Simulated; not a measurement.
# The cost of calculations on GaSiSbH6O

GaSiSbH6O (SMILES [SiH3][GaH][O][SbH2]) has 10 atoms, and is taken here as neutral and with spin multiplicity 1. A run at the CCSD(T)/def2-TZVPP level (255 basis functions) needed 5.8 min, on 4 threads of an Arm Neoverse V1. Every run below took under ten minutes.

Neighbour distances include: Sb–O 1.95 Å, Ga–Si 2.42 Å, Ga–O 1.79 Å, Sb–H 1.72 to 1.73 Å. Single points, run with an electronic-structure code. Settings: core potential. Each one ran with 4 threads of an Arm Neoverse V1.

| Method | Basis | Energy (hartree) | Correlation energy (hartree) | HOMO–LUMO gap (eV) | Dipole (D) | Wall time | Notes |
| --- | --- | --- | --- | --- | --- | --- | --- |
| LDA | def2-TZVPP (255 functions) | −2528.34656 | – | 3.66 | – | 4.2 s |  |
| BLYP-D4 | def2-TZVPP (255 functions) | −2533.50503 | – | 3.73 | – | 4.6 s |  |
| B97M-V | def2-TZVPP (255 functions) | −2533.02713 | – | 4.04 | – | 16 s |  |
| r²SCAN-D4 | def2-TZVPP (255 functions) | −2533.50757 | – | 4.18 | 0.74 | 9.0 s | also forces |
| HSE06-D4 | def2-TZVPP (255 functions) | −2533.02434 | – | 4.86 | – | 8.0 s |  |
| LC-ωPBE | def2-TZVPP (255 functions) | −2533.13242 | – | 10.20 | – | 6.5 s |  |
| PBE0-D4 | def2-TZVPP (255 functions) | −2533.03781 | – | 5.61 | – | 7.5 s |  |
| B2PLYP | def2-TZVPP (255 functions) | −2532.73804 | – | – | – | 13 s | 19 frozen orbitals |
| MP2 | def2-QZVPP (478 functions) | −2531.37675 | −1.46707 | – | – | 34 s | 19 frozen orbitals |
| RPA@PBE | def2-TZVPP (255 functions) | −2531.26787 | −1.50175 | – | – | 7.0 s | 19 frozen orbitals |
| CCSD(T) | def2-TZVPP (255 functions) | −2530.86439 | −1.01086 | – | – | 5.8 min | 19 frozen orbitals |

At the same numerical settings on the same kind of machine, B2PLYP/def2-TZVPP took about 3.0 times as long as LDA/def2-TZVPP, RPA@PBE/def2-TZVPP about 1.7 times and CCSD(T)/def2-TZVPP about 82 times. No ratio to LDA/def2-TZVPP is drawn for r²SCAN-D4/def2-TZVPP or MP2/def2-QZVPP, since the runs differ in settings.

The CCSD(T)/def2-TZVPP run was launched with `dft run in.yaml --threads 4 --pin off --events-out ev --progress --plain --max-ram 10444MiB`.

Times are wall-clock times, each measured once on a host shared with other jobs, which makes it rough. The program was a development build of December 2026, and later builds may differ in speed. Unless noted, its times include a search for a lower state from other starts. The results hold for the settings shown, and need not be converged.
